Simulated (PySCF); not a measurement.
# Timings for C2H2LiN2: M06-2X, B3LYP and more

C2H2LiN2 has 7 atoms, and is taken here with a charge of +1 and with spin multiplicity 1. A run at the B3LYP-D3(BJ)/def2-SV(P) level (69 basis functions) needed 3.7 s in PySCF, on 1 thread of an Intel Xeon at 2.5 GHz.

Neighbour distances include: C–N 1.16 to 1.26 Å, C–C 1.46 Å, Li–N 1.90 Å, N–H 1.03 Å. Single points, computed with PySCF 2.14.0 (with in-house routines). Settings: density fitting. Each one ran with 1 thread of an Intel Xeon at 2.5 GHz.

| Method | Basis | Energy (hartree) | HOMO–LUMO gap (eV) | Wall time |
| --- | --- | --- | --- | --- |
| B3LYP-D3(BJ) | def2-SV(P) (69 functions) | −194.07144 | 5.41 | 3.7 s |
| M06-2X | pcseg-2 (163 functions) | −194.20693 | 8.54 | 27 s |
| ωB97X-D3(BJ) | def2-TZVP (150 functions) | −194.34743 | 10.85 | 10 s |

No ratio to B3LYP-D3(BJ)/def2-SV(P) is drawn for M06-2X/pcseg-2 or ωB97X-D3(BJ)/def2-TZVP, since the runs differ in settings.

Times are wall-clock times, each measured once on a host shared with other jobs, which makes it rough. The results hold for the settings shown, and need not be converged.
